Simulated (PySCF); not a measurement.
# The cost of calculations on CHO2

CHO2 (SMILES O=[C]O) has 4 atoms, and is taken here as neutral and with spin multiplicity 4, which need not be its ground state. A run at the CCSDT/STO-6G level (16 basis functions) took 2.9 s in PySCF, on 1 thread of an Arm Neoverse V1. Every run below took under ten seconds.

Neighbour distances: C–O 1.18 to 1.32 Å, O–H 0.98 Å. Single points, run with PySCF 2.14.0. Settings: STO-6G (16 functions); unrestricted. Each run used 1 thread of an Arm Neoverse V1.

| Method | Energy (hartree) | Correlation energy (hartree) | Dipole (D) | Wall time | Notes |
| --- | --- | --- | --- | --- | --- |
| PBE | −187.86403 | – | 2.37 | 3.9 s |  |
| SVWN5 | −186.59906 | – | 2.51 | 2.7 s |  |
| r²SCAN | −188.01144 | – | 2.26 | 6.0 s |  |
| B3LYP | −188.05648 | – | 2.29 | 4.5 s |  |
| M06-2X | −187.99265 | – | 2.20 | 7.8 s |  |
| PBE0 | −187.88783 | – | 2.25 | 3.9 s |  |
| B2PLYP | −187.80871 | – | – | 4.5 s | 3 frozen orbitals |
| MP2 | −187.27978 | −0.07518 | – | 0.90 s | 3 frozen orbitals |
| CISD | −187.30322 | −0.09861 | – | 0.95 s | 3 frozen orbitals |
| CCSD(T) | −187.31035 | −0.10574 | – | 0.93 s | 3 frozen orbitals |
| CCSDT | −187.31127 | −0.10666 | – | 2.9 s | 3 frozen orbitals |

With matching settings and hardware, r²SCAN took about 1.5 times as long as PBE, PBE0 about as long and B2PLYP about 1.2 times. No ratio to PBE is drawn for some of the others, because of a very short run. CCSDT lies 0.92 millihartree below CCSD(T).

The CCSDT run was launched with `OMP_NUM_THREADS=1 python calc.py`.

Times are wall-clock times, each measured once on a shared host, where other jobs can slow it. Results belong to these settings; their convergence is not shown here.
